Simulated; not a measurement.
# How long does MP2 take for Hf3O6?

Hf3O6 has 9 atoms, and is taken here as neutral and with spin multiplicity 5, which need not be its ground state. A run at the MP2/def2-TZVP level (306 basis functions) needed 24 s, on 4 threads of an Intel Xeon 6975P-C (Granite Rapids), building on an earlier run.

Neighbour distances: Hf–Hf 3.32 to 3.56 Å, Hf–O 1.86 to 2.01 Å. Single points, run with an electronic-structure code. Settings: def2-TZVP (306 functions); unrestricted; no search from other starts; core potential; started from an earlier run. Each run used 4 threads of an Intel Xeon 6975P-C (Granite Rapids).

| Method | Energy (hartree) | Correlation energy (hartree) | Wall time | Notes |
| --- | --- | --- | --- | --- |
| LDA | −592.39032 | – | 4.9 s |  |
| PBE-D4 | −595.52629 | – | 10 s |  |
| r²SCAN-D4 | −595.76327 | – | 39 s |  |
| LC-ωPBE | −595.62369 | – | 22 s |  |
| PBE0-D4 | −595.36315 | – | 29 s |  |
| MP2 | −594.29667 | −2.15342 | 24 s | 6 frozen orbitals |

No ratio to PBE-D4 is drawn for the higher levels, because of a start from an earlier run.

The MP2 run was launched with `dft run in.yaml --threads 4 --pin off --events-out ev --progress --plain --max-ram 6963MiB`.

Each time is the wall time of a single run on a shared host, where other jobs can slow it. The times of the program are those of a development build of December 2026. Results belong to these settings; their convergence is not shown here.
